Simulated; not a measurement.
What PBE and CCSD(T) cost for CH6BClSi2

CH6BClSi2 has 11 atoms, and is taken here as neutral and with spin multiplicity 1. A run at the CCSD(T)/def2-TZVPP level (272 basis functions) finished in 2.7 min, on 4 threads of an Arm Neoverse V1. Every run below took under five minutes.

Neighbour distances include: Si–Si 2.64 Å, C–Cl 1.78 Å, Si–C 1.86 to 1.94 Å, B–Si 1.90 to 2.01 Å. Single points, run with an electronic-structure code. Each one ran with 4 threads of an Arm Neoverse V1.

Method     Basis                       Energy (hartree)  Correlation energy (hartree)  HOMO–LUMO gap (eV)  Dipole (D)  Wall time  Notes
PBE-D4     def2-TZVPP (272 functions)  −1105.17379       –                             3.49                1.62        3.4 s      also forces
r²SCAN-D4  def2-TZVPP (272 functions)  −1105.62533       –                             3.90                1.71        6.5 s      also forces
B3LYP-D4   def2-TZVPP (272 functions)  −1105.82521       –                             5.03                1.78        6.5 s      also forces
PBE0-D4    def2-TZVPP (272 functions)  −1105.27890       –                             5.42                –           4.3 s
ωB97X-V    def2-TZVPP (272 functions)  −1105.57063       –                             9.68                –           11 s
B2PLYP     def2-TZVPP (272 functions)  −1105.30286       –                             –                   –           7.5 s      17 frozen orbitals
MP2        def2-QZVPP (504 functions)  −1104.19088       −0.77085                      –                   –           28 s       17 frozen orbitals
CCSD(T)    def2-TZVPP (272 functions)  −1104.20162       −0.81483                      –                   –           2.7 min    17 frozen orbitals

With matching settings and hardware, r²SCAN-D4/def2-TZVPP took about 1.9 times as long as PBE-D4/def2-TZVPP, and B3LYP-D4/def2-TZVPP about 1.9 times. No ratio to PBE-D4/def2-TZVPP is drawn for the other higher levels, since the runs differ in settings.

The CCSD(T)/def2-TZVPP run was launched with:
    dft run in.yaml --threads 4 --pin off --events-out ev --progress --plain --max-ram 10444MiB

Times are wall-clock times, each measured once on a shared host, where other jobs can slow it. The program was a development build of December 2026, and later builds may differ in speed. Unless noted, its times include a search for a lower state from other starts. The results hold for the settings shown, and need not be converged.
